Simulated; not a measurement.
Timings for CH2GaSb: r²SCAN, CCSD(T) and more

CH2GaSb (SMILES [CH2]=[Sb][Ga]) has 5 atoms, and is taken here as neutral and with spin multiplicity 1. A run at the CCSD(T)/def2-TZVPP level (157 basis functions) finished in 2.6 min, on 1 thread of an Intel Xeon at 2.5 GHz (Skylake/Cascade Lake). Every run below took under five minutes.

Neighbour distances: Ga–Sb 2.72 Å, C–Sb 2.02 Å, C–H 1.10 to 1.12 Å. Single points, run with an electronic-structure code. Settings: core potential. Hardware for each run: 1 thread of an Intel Xeon at 2.5 GHz (Skylake/Cascade Lake).

Method   Basis                       Energy (hartree)  Correlation energy (hartree)  HOMO–LUMO gap (eV)  Dipole (D)  Wall time  Notes
PBE0     def2-TZVPD (165 functions)  −2204.09321       –                             2.96                0.84        20 s       also forces
CCSD(T)  def2-TZVPP (157 functions)  −2202.25689       −0.75519                      –                   –           2.6 min    14 frozen orbitals

No cost ratio is given, since the runs differ in settings.

Another geometry was used too. Neighbour distances: Ga–Sb 2.83 Å, C–Sb 1.98 Å, C–H 1.08 to 1.10 Å. Single point, run with an electronic-structure code. Settings: def2-SVP (82 functions); no search from other starts; core potential. r²SCAN-D4 took 6.6 s on 1 thread of an Intel Xeon at 2.5 GHz (Skylake/Cascade Lake). Result: energy −2204.14659 hartree, HOMO–LUMO gap 1.78 eV.

A busy host probably lengthened the run of r²SCAN-D4.

The CCSD(T)/def2-TZVPP run was launched with:
    dft run input.yaml --threads 1 --pin off --max-ram 2610MiB --events-out events.jsonl --progress --plain --runs-dir runs

Each time is the wall time of a single run on a host shared with other jobs, which makes it rough. The times of the program are those of a development build of December 2026. Unless noted, its times include a search for a lower state from other starts. Results belong to these settings; their convergence is not shown here.
